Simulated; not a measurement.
# ZrH4O4: results and run times by method

ZrH4O4 has 9 atoms, and is taken here as neutral and with spin multiplicity 1. A run at the CCSD(T)/def2-TZVP level (188 basis functions) took 2.1 min, on 4 threads of an Arm Neoverse V1, building on an earlier run. Every run below took under five minutes.

Neighbour distances: Zr–O 2.03 to 2.91 Å, O–O 1.34 to 1.38 Å, Zr–H 1.86 to 1.90 Å, O–H 1.02 Å. Single points, run with an electronic-structure code. Settings: def2-TZVP (188 functions); no search from other starts; core potential; started from an earlier run. Hardware for each run: 4 threads of an Arm Neoverse V1.

| Method | Energy (hartree) | Correlation energy (hartree) | HOMO–LUMO gap (eV) | Dipole (D) | Wall time | Notes |
| --- | --- | --- | --- | --- | --- | --- |
| PBE-D4 | −349.96132 | – | 2.12 | 1.52 | 2.2 s | also forces |
| r²SCAN-D4 | −350.11176 | – | 2.49 | – | 4.1 s |  |
| HSE06-D4 | −349.86774 | – | 3.67 | – | 2.7 s |  |
| LC-ωPBE | −350.03325 | – | 9.51 | – | 2.5 s |  |
| PBE0-D4 | −349.88191 | – | 4.46 | – | 2.6 s |  |
| CCSD(T) | −349.48029 | −1.39313 | – | – | 2.1 min | 4 frozen orbitals |

No ratio to PBE-D4 is drawn for the higher levels, since the runs differ in settings.

The CCSD(T) run was launched with `dft run in.yaml --threads 4 --pin off --events-out ev --progress --plain --max-ram 3916MiB`.

Each time is the wall time of a single run on a shared host, where other jobs can slow it. The program was a development build of December 2026, and later builds may differ in speed. The results hold for the settings shown, and need not be converged.
